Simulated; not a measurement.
C5H8BN: results and run times by method

C5H8BN (SMILES BC1C=CC=C1N) has 15 atoms, and is taken here as neutral and with spin multiplicity 1. A run at the r²SCAN-D4/def2-SVP level (138 basis functions) needed 10 s, on 2 threads of an Intel Xeon at 2.5 GHz (Skylake/Cascade Lake). Every run below took under a minute.

Neighbour distances include: C–N 1.38 Å, C–C 1.35 to 1.50 Å, B–C 1.58 Å, N–H 1.01 Å. Single points, computed with an electronic-structure code. Hardware for each run: 2 threads of an Intel Xeon at 2.5 GHz (Skylake/Cascade Lake).

Method     Basis                     Energy (hartree)  HOMO–LUMO gap (eV)  Wall time  Notes
r²SCAN-D4  def2-SVP (138 functions)  −274.52314        2.72                10 s       no search from other starts
HF         STO-3G (43 functions)     −269.70916        –                   1.7 s

No ratio is drawn from the two times, since the runs differ in settings.

The r²SCAN-D4/def2-SVP run was launched with:
    dft run input.yaml --threads 2 --pin off --max-ram 5220MiB --events-out events.jsonl --progress --plain --runs-dir runs

Times are wall-clock times, each measured once on a host shared with other jobs, which makes it rough. The times of the program are those of a development build of December 2026. Unless noted, its times include a search for a lower state from other starts. Results belong to these settings; their convergence is not shown here.
